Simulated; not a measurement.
# MoHS2OCl: results and run times by method

MoHS2OCl (SMILES [OH][Mo](=[S])(=[S])[Cl]) has 6 atoms, and is taken here as neutral and with spin multiplicity 3, which need not be its ground state. A run at the HSE06-D3(BJ)/def2-SVP level (104 basis functions) needed 35 s, on 4 threads of an Arm Neoverse V2. Every run below took under five minutes.

Neighbour distances: Mo–Cl 2.24 Å, Mo–S 2.09 Å, Mo–O 1.85 Å, O–H 0.96 Å. Single points, run with an electronic-structure code. Hardware for each run: 4 threads of an Arm Neoverse V2.

| Method | Basis | Energy (hartree) | Dipole (D) | Wall time | Notes |
| --- | --- | --- | --- | --- | --- |
| HSE06-D3(BJ) | def2-SVP (104 functions) | −1399.71457 | 1.99 | 35 s | unrestricted; core potential; also forces |
| r²SCANh-D3(BJ) | cc-pVTZ-DK (223 functions) | −5384.53568 | – | 2.6 min | restricted open-shell |

No cost ratio is given, since the runs differ in settings.

The HSE06-D3(BJ)/def2-SVP run was launched with `dft run in.yaml --threads 4 --pin off --events-out ev --progress --plain --max-ram 10444MiB`.

Times are wall-clock times, each measured once on a shared host, where other jobs can slow it. The program was a development build of December 2026, and later builds may differ in speed. Unless noted, its times include a search for a lower state from other starts. Results belong to these settings; their convergence is not shown here.
